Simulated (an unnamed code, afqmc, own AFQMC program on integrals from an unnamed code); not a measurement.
# AFQMC/CISD for GeH4Cl

GeH4Cl has 6 atoms, and is taken here as neutral and with spin multiplicity 2.

Neighbour distances: Ge–H 1.54 to 1.77 Å. No bond of normal length joins Cl and GeH4, which come within 1.88 Å. The geometry need not be a minimum. Single points, run with the unnamed code.

| Method | Basis | Energy (hartree) | Correlation energy (hartree) | Dipole (D) | Wall time | Hardware | Notes |
| --- | --- | --- | --- | --- | --- | --- | --- |
| PBE | cc-pVDZ (65 functions) | −2538.98850 | – | – | 3.4 s | 1 thread, AMD EPYC 7R13 (Zen 3) | unrestricted |
| B97M-V | cc-pVDZ (65 functions) | −2538.99467 | – | – | 9.5 s | 1 thread, AMD EPYC 7R13 (Zen 3) | unrestricted |
| r²SCAN | cc-pVDZ (65 functions) | −2539.45786 | – | 3.54 | 12 s | 1 thread, AMD EPYC 7R13 (Zen 3) | unrestricted; also forces |
| HF | cc-pVDZ (65 functions) | −2537.09619 | – | – | 2.6 s | 1 thread, AMD EPYC 7R13 (Zen 3) | unrestricted |
| B3LYP | cc-pVDZ (65 functions) | −2539.57166 | – | – | 2.6 s | 1 thread, AMD EPYC 7R13 (Zen 3) | unrestricted |
| PBE0 | cc-pVDZ (65 functions) | −2539.08387 | – | 3.35 | 3.1 s | 1 thread, AMD EPYC 7R13 (Zen 3) | unrestricted; also forces |
| ωB97M-V | cc-pVDZ (65 functions) | −2539.33628 | – | 3.16 | 12 s | 1 thread, AMD EPYC 7R13 (Zen 3) | unrestricted; also forces |
| B2PLYP | cc-pVDZ (65 functions) | −2538.92382 | – | – | 3.0 s | 1 thread, AMD EPYC 7R13 (Zen 3) | 19 frozen orbitals; unrestricted |
| RPA@PBE | cc-pVDZ (65 functions) | −2537.52187 | −0.46357 | – | 4.8 s | 1 thread, AMD EPYC 7R13 (Zen 3) | 19 frozen orbitals; unrestricted |
| MRCISD+Q(3,3) | cc-pVDZ (65 functions) | −2537.37986 | – | – | 4.5 s | 1 × NVIDIA H100 + 2 threads, AMD EPYC 7R13 (Zen 3) | frozen core; restricted open-shell |
| CCSD(T) | cc-pVDZ (65 functions) | −2537.38132 | −0.28514 | – | 13 s | 1 thread, AMD EPYC 7R13 (Zen 3) | 19 frozen orbitals; unrestricted; also forces |
| CCSD(T) | def2-QZVPP (279 functions) | −2537.59658 | −0.40308 | – | 28 s | 1 × NVIDIA H100 + 1 thread, AMD EPYC 7R13 (Zen 3) | 19 frozen orbitals; unrestricted |
| CCSDT(Q) | cc-pVDZ (65 functions) | −2537.38267 | −0.28647 | – | 5.5 s | 1 × NVIDIA H100 + 2 threads, AMD EPYC 7R13 (Zen 3) | 19 frozen orbitals; unrestricted |

No ratio to PBE/cc-pVDZ is drawn for the higher levels, because of different hardware or settings or searches for a lower state. CCSDT(Q)/cc-pVDZ lies 1.35 millihartree below CCSD(T)/cc-pVDZ.

The geometry is the same as above. Single point, run with afqmc (an in-house AFQMC program). Settings: cc-pVTZ (133 functions); unrestricted; 15 correlated electrons; integrals made beforehand; AFQMC/CISD (phaseless, with the CISD trial state; statistical error 0.31 millihartree) on one NVIDIA H100 GPU and 2 threads of an AMD EPYC 7R13 (Zen 3). Result: energy −2537.56111 hartree.

Another geometry was used too. Neighbour distances: Ge–H 1.54 to 1.55 Å, Cl–H 1.28 Å. No bond of normal length joins HCl and GeH3, which come within 2.04 Å. Single points, computed with the unnamed code. Settings: unrestricted. Each run used 4 threads of an Arm Neoverse N1.

| Method | Basis | Energy (hartree) | Correlation energy (hartree) | Wall time | Notes |
| --- | --- | --- | --- | --- | --- |
| PBE-D4 | def2-TZVPP (146 functions) | −2539.05393 | – | 1.8 s |  |
| MP2 | def2-QZVPP (279 functions) | −2537.96192 | −0.73983 | 11 s | 14 frozen orbitals |

No ratio is drawn from the two times, since the runs differ in settings.

The AFQMC/CISD/cc-pVTZ run was launched with `afqmc ham --method phaseless --trial cisd --walkers 600 --populations 10 --least-time 60 --time-step 0.005 --steps-per-block 50 --equilibration-blocks 28 --max-blocks 4000 --target-error 0.00023 --factor-cut 1e-05 --start spin_pure --seed 83 --release-times 0.24,0.51,0.99,1.5 --release-step 0.03 --release-every 4 --taylor-order 6`.

Each time is the wall time of a single run on a shared host, where other jobs can slow it. Other jobs may have used the GPU too. The unnamed code was a development build of December 2026, and later builds may differ in speed. Unless noted, its times include a search for a lower state from other starts. Results belong to these settings; their convergence is not shown here.
